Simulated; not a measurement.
# How long does PBE0 take for Li8Al?

Li8Al has 9 atoms, and is taken here as neutral and with spin multiplicity 2. A run at the PBE0-D4/def2-TZVPD level (179 basis functions) took 9.5 s, on 4 threads of an Arm Neoverse V2, building on an earlier run. Every run below took under a minute.

Neighbour distances: Li–Al 2.60 to 2.83 Å, Li–Li 2.85 to 3.16 Å. Single points, run with an electronic-structure code. Settings: def2-TZVPD (179 functions); unrestricted; no search from other starts; started from an earlier run. Each run used 4 threads of an Arm Neoverse V2.
- PBE-D4: 6.0 s; energy −302.29651 hartree
- r²SCAN-D4: 27 s; energy −302.53408 hartree
- PBE0-D4: 9.5 s; energy −302.34500 hartree

No ratio to PBE-D4 is drawn for r²SCAN-D4 or PBE0-D4, because of a start from an earlier run. ⟨S²⟩ of the unrestricted determinant reaches 1.16, against 0.75 for a pure spin state.

The PBE0-D4 run was launched with `dft run in.yaml --threads 4 --pin off --events-out ev --progress --plain --max-ram 3916MiB`.

Times are wall-clock times, each measured once on a shared host, where other jobs can slow it. The times of the program are those of a development build of December 2026. The results hold for the settings shown, and need not be converged.
